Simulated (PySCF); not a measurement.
# C2BrF2N at 4 levels of theory: results, times and hardware

C2BrF2N (SMILES N#CC(F)(F)Br) has 6 atoms, and is taken here as neutral and with spin multiplicity 1. An NMR calculation at the PBE0/pcSseg-2 level (243 basis functions) finished in 27 s in PySCF, on 1 thread of an Arm Neoverse V2. Every run below took under a minute.

Neighbour distances: C–Br 1.94 Å, C–F 1.33 Å, C–N 1.15 Å, C–C 1.47 Å. NMR calculations, run with PySCF 2.14.0 (with in-house routines). Settings: pcSseg-2 (243 functions); density fitting. Hardware for each run: 1 thread of an Arm Neoverse V2.

| Method | Mean C shielding (ppm) | HOMO–LUMO gap (eV) | Wall time | Notes |
| --- | --- | --- | --- | --- |
| KT3 | 66.1 | 5.29 | 29 s |  |
| B97-2 | 64.1 | 7.22 | 24 s |  |
| PBE0 | 63.0 | 7.56 | 27 s | also field gradients |
| ωB97X-D | 63.0 | 11.26 | 32 s |  |

At the same numerical settings on the same kind of machine, ωB97X-D took about 1.1 times as long as KT3. No ratio to KT3 is drawn for PBE0, since the runs differ in settings.

Times are wall-clock times, each measured once on a shared host, where other jobs can slow it. The results hold for the settings shown, and need not be converged.
